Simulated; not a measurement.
The cost of calculations on C3H5F3SSi

C3H5F3SSi (SMILES CC(=S)C[Si](F)(F)F) has 13 atoms, and is taken here as neutral and with spin multiplicity 1. A run at the CCSD(T)/def2-SVP level (145 basis functions) finished in 30 s, on 4 threads of an Arm Neoverse V2.

Neighbour distances include: Si–F 1.60 to 1.61 Å, C–S 1.63 Å, Si–C 1.86 Å, C–C 1.50 to 1.51 Å. Single points, run with an electronic-structure code. Hardware for each run: 4 threads of an Arm Neoverse V2.

Method   Basis                       Energy (hartree)  Correlation energy (hartree)  Wall time  Notes
MP2      def2-TZVPP (340 functions)  −1103.24394       −1.53273                      9.6 s      16 frozen orbitals
CCSD(T)  def2-SVP (145 functions)    −1102.20683       −1.26810                      30 s       16 frozen orbitals

No cost ratio is given, since the runs differ in settings.

Another geometry was used too. Neighbour distances include: Si–F 1.58 to 1.59 Å, C–S 1.62 Å, Si–C 1.89 Å, C–C 1.49 to 1.50 Å. Single point, computed with an electronic-structure code. Settings: def2-SVP (145 functions); no search from other starts. r²SCAN-D4 took 1.6 s on 4 threads of an Arm Neoverse V2. Result: energy −1103.94732 hartree.

The CCSD(T)/def2-SVP run was launched with:
    dft run input.yaml --threads 4 --pin off --max-ram 7830MiB --events-out events.jsonl --progress --plain --runs-dir runs

Each time is the wall time of a single run on a host shared with other jobs, which makes it rough. The program was a development build of December 2026, and later builds may differ in speed. Unless noted, its times include a search for a lower state from other starts. Results belong to these settings; their convergence is not shown here.
